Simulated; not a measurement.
# The cost of calculations on C7H10O

C7H10O (SMILES C1=C(C2CC2)COC1) has 18 atoms, and is taken here as neutral and with spin multiplicity 1. A run at the r²SCAN-D4/def2-SVP level (162 basis functions) finished in 2.5 s, on 4 threads of an Arm Neoverse V1. Every run below took under ten seconds.

Neighbour distances: C–O 1.42 Å, C–C 1.33 to 1.51 Å, C–H 1.07 to 1.10 Å. Single points, run with an electronic-structure code. Each run used 4 threads of an Arm Neoverse V1.
- r²SCAN-D4 (def2-SVP, 162 functions; no search from other starts): 2.5 s; energy −347.46049 hartree
- HF (STO-3G, 50 functions): 0.24 s; energy −341.45482 hartree

No ratio is drawn from the two times, since the runs differ in settings.

The r²SCAN-D4/def2-SVP run was launched with `dft run input.yaml --threads 4 --pin off --max-ram 7830MiB --events-out events.jsonl --progress --plain --runs-dir runs`.

Each time is the wall time of a single run on a shared host, where other jobs can slow it. The program was a development build of December 2026, and later builds may differ in speed. Unless noted, its times include a search for a lower state from other starts. The results hold for the settings shown, and need not be converged.
